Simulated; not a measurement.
# How long does RPA@HF take for CH7NSSi2?

CH7NSSi2 has 12 atoms, and is taken here as neutral and with spin multiplicity 3, which need not be its ground state. A run at the RPA@HF/def2-TZVPD level (269 basis functions) finished in 31 s, on 4 threads of an AMD EPYC 9R45 (Zen 5). Every run below took under a minute.

Neighbour distances include: Si–S 2.13 Å, Si–Si 2.57 Å, Si–N 1.73 to 1.74 Å, Si–C 1.88 Å. Single points, run with an electronic-structure code. Settings: def2-TZVPD (269 functions); unrestricted. Each run used 4 threads of an AMD EPYC 9R45 (Zen 5).
- r²SCAN50-D4 (also forces): 19 s; energy −1074.03782 hartree, dipole 2.10 D
- RPA@HF (17 frozen orbitals): 31 s; energy −1072.68804 hartree, correlation energy −0.92777 hartree

No cost ratio is given, since the runs differ in settings.

The RPA@HF run was launched with `dft run in.yaml --threads 4 --pin off --events-out ev --progress --plain --max-ram 10444MiB`.

Times are wall-clock times, each measured once on a shared host, where other jobs can slow it. The times of the program are those of a development build of December 2026. Unless noted, its times include a search for a lower state from other starts. The results hold for the settings shown, and need not be converged.
